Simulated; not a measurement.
# What PBE and r²SCAN cost for Na3BiO3

The system is a periodic cell of composition Na3BiO3. A run at the r²SCAN level (28 atoms, 4×4×4 k mesh) needed 2.6 min, on 1 thread of an Arm Neoverse V1. Every run below took under five minutes.

Cell: 28 atoms, space group I-43m, edges of 8.308 Å, angles of 109.5°, 15.76 Å³ per atom. Single points with forces and stress, computed with an electronic-structure code. Settings: a 4×4×4 k mesh; no spin polarisation. Each one ran with 1 thread of an Arm Neoverse V1.

| Method | Basis | Gap (eV) | Pressure (GPa) | Largest force (eV/Å) | Wall time | Notes |
| --- | --- | --- | --- | --- | --- | --- |
| PBE | PAW, 420 eV | 3.04 | 2.6 | 0.178 | 51 s |  |
| r²SCAN | PAW, 500 eV | 3.37 | −0.4 | 0.395 | 2.6 min | also populations and field gradients |

No ratio is drawn from the two times, since the runs differ in settings.

The r²SCAN run was launched with `dft run input.yaml --threads 1 --pin off --max-ram 2560MiB --backend cpu --events-out ev --progress --plain --runs-dir out`.

Each time is the wall time of a single run on a host shared with other jobs, which makes it rough. The program was a development build of December 2026, and later builds may differ in speed. Gaps are read on the k mesh, which can miss the band edges. The results hold for the settings shown, and need not be converged.
